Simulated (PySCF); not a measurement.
# How long does PBE0 take for C8H14Ge?

C8H14Ge (SMILES C#[C][GeH]1[CH2]CCC(C)[CH2]1) has 23 atoms, and is taken here as neutral and with spin multiplicity 1. An NMR calculation at the PBE0/pcSseg-1 level (247 basis functions) needed 1.7 min in PySCF, on 1 thread of an Intel Xeon Platinum 8375C (Ice Lake). Every run below took under five minutes.

Neighbour distances: Ge–C 1.91 to 1.96 Å, C–C 1.22 to 1.54 Å, Ge–H 1.54 Å, C–H 1.08 to 1.11 Å. NMR calculations, computed with PySCF 2.14.0 (with in-house routines). Settings: pcSseg-1 (247 functions); density fitting. Hardware for each run: 1 thread of an Intel Xeon Platinum 8375C (Ice Lake).

| Method | Mean C shielding (ppm) | Mean H shielding (ppm) | HOMO–LUMO gap (eV) | Wall time | Notes |
| --- | --- | --- | --- | --- | --- |
| PBE | 137.1 | 29.52 | 5.71 | 2.0 min |  |
| PBE0 | 142.5 | 29.69 | 7.81 | 1.7 min | also field gradients and fields on a grid |

No ratio is drawn from the two times, since the runs differ in settings.

Each time is the wall time of a single run on a host shared with other jobs, which makes it rough. Results belong to these settings; their convergence is not shown here.
